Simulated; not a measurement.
C4H8S: results and run times by method

C4H8S (SMILES C=C(C)SC) has 13 atoms, and is taken here as neutral and with spin multiplicity 1. A run at the CCSD(T)/def2-TZVPP level (278 basis functions) finished in 2.8 min, on 4 threads of an Arm Neoverse V2.

Neighbour distances: C–S 1.76 to 1.80 Å, C–C 1.33 to 1.49 Å, C–H 1.08 to 1.09 Å. Single points, computed with an electronic-structure code. Each run used 4 threads of an Arm Neoverse V2.

Method      Basis                       Energy (hartree)  Correlation energy (hartree)  HOMO–LUMO gap (eV)  Dipole (D)  Wall time  Notes
LDA         def2-TZVPP (278 functions)  −552.61886        –                             4.07                –           1.3 s
BLYP-D4     def2-TZVPP (278 functions)  −555.41463        –                             4.13                –           2.0 s
B97M-V      def2-TZVPP (278 functions)  −555.38713        –                             4.68                –           8.0 s
r²SCAN-D4   def2-TZVPP (278 functions)  −555.35803        –                             4.55                1.81        4.4 s      also forces
HSE06-D4    def2-TZVPP (278 functions)  −555.13773        –                             5.45                –           2.9 s
PBE0-D4     def2-TZVPP (278 functions)  −555.15559        –                             6.22                –           2.7 s
r²SCANh-D4  def2-TZVPP (278 functions)  −555.35016        –                             5.32                –           4.6 s
B2PLYP      def2-TZVPP (278 functions)  −555.20345        –                             –                   –           5.5 s      9 frozen orbitals
MP2         def2-QZVPP (538 functions)  −554.64126        −0.91604                      –                   –           24 s       9 frozen orbitals
RPA@PBE     def2-TZVPP (278 functions)  −555.09310        −1.43921                      –                   –           4.9 s      9 frozen orbitals
CCSD(T)     def2-TZVPP (278 functions)  −554.65798        −0.95141                      –                   –           2.8 min    9 frozen orbitals

On like hardware and at like settings, B2PLYP/def2-TZVPP took about 4.2 times as long as LDA/def2-TZVPP, RPA@PBE/def2-TZVPP about 3.7 times and CCSD(T)/def2-TZVPP about 130 times. No ratio to LDA/def2-TZVPP is drawn for r²SCAN-D4/def2-TZVPP or MP2/def2-QZVPP, since the runs differ in settings.

The CCSD(T)/def2-TZVPP run was launched with:
    dft run in.yaml --threads 4 --pin off --events-out ev --progress --plain --max-ram 10444MiB

Times are wall-clock times, each measured once on a shared host, where other jobs can slow it. The program was a development build of December 2026, and later builds may differ in speed. Unless noted, its times include a search for a lower state from other starts. Results belong to these settings; their convergence is not shown here.
